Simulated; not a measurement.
# The cost of calculations on BSiPNH7

BSiPNH7 has 11 atoms, and is taken here with a charge of −1 and with spin multiplicity 2. A run at the CCSD/def2-mTZVP level (103 basis functions) needed 27 s, on 2 threads of an Arm Neoverse V1. Every run below took under a minute.

Neighbour distances include: Si–P 2.24 Å, P–N 1.70 Å, B–P 1.82 Å, Si–H 1.48 to 1.49 Å. Single points, run with an electronic-structure code. Each run used 2 threads of an Arm Neoverse V1.

| Method | Basis | Energy (hartree) | Correlation energy (hartree) | Wall time | Notes |
| --- | --- | --- | --- | --- | --- |
| PBEsol | aug-cc-pVDZ (163 functions) | −712.73613 | – | 23 s | restricted open-shell; also forces |
| ωB97X | def2-mTZVP (103 functions) | −714.62529 | – | 13 s | unrestricted |
| CCSD | def2-mTZVP (103 functions) | −713.36048 | −0.50898 | 27 s | 12 frozen orbitals; unrestricted |

No ratio to PBEsol/aug-cc-pVDZ is drawn for ωB97X/def2-mTZVP or CCSD/def2-mTZVP, since the runs differ in settings.

The CCSD/def2-mTZVP run was launched with `dft run in.yaml --threads 2 --pin off --events-out ev --progress --plain --max-ram 4352MiB`.

Times are wall-clock times, each measured once on a shared host, where other jobs can slow it. The times of the program are those of a development build of December 2026. Unless noted, its times include a search for a lower state from other starts. The results hold for the settings shown, and need not be converged.
